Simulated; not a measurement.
# Timings for C5H10OS: r²SCAN, CCSD(T) and more

C5H10OS (SMILES CC(C)(C=O)CS) has 17 atoms, and is taken here as neutral and with spin multiplicity 1. A run at the CCSD(T)/def2-SVP level (152 basis functions) took 30 s, on 4 threads of an Arm Neoverse V2. Every run below took under a minute.

Neighbour distances include: C–S 1.83 Å, C–O 1.20 Å, C–C 1.53 to 1.54 Å, S–H 1.35 Å. Single points, run with an electronic-structure code. Hardware for each run: 4 threads of an Arm Neoverse V2.

| Method | Basis | Energy (hartree) | Correlation energy (hartree) | Wall time | Notes |
| --- | --- | --- | --- | --- | --- |
| MP2 | def2-TZVPP (368 functions) | −668.92939 | −1.26759 | 9.3 s | 11 frozen orbitals |
| CCSD(T) | def2-SVP (152 functions) | −668.35198 | −1.13161 | 30 s | 11 frozen orbitals |

No cost ratio is given, since the runs differ in settings.

Another geometry was used too. Neighbour distances include: C–S 1.82 Å, C–O 1.20 Å, C–C 1.51 to 1.53 Å, S–H 1.33 Å. Single point, run with an electronic-structure code. Settings: def2-SVP (152 functions); no search from other starts. r²SCAN-D4 took 1.7 s on 4 threads of an Arm Neoverse V2. Result: energy −669.44902 hartree.

The CCSD(T)/def2-SVP run was launched with `dft run input.yaml --threads 4 --pin off --max-ram 7830MiB --events-out events.jsonl --progress --plain --runs-dir runs`.

Each time is the wall time of a single run on a shared host, where other jobs can slow it. The program was a development build of December 2026, and later builds may differ in speed. Unless noted, its times include a search for a lower state from other starts. The results hold for the settings shown, and need not be converged.
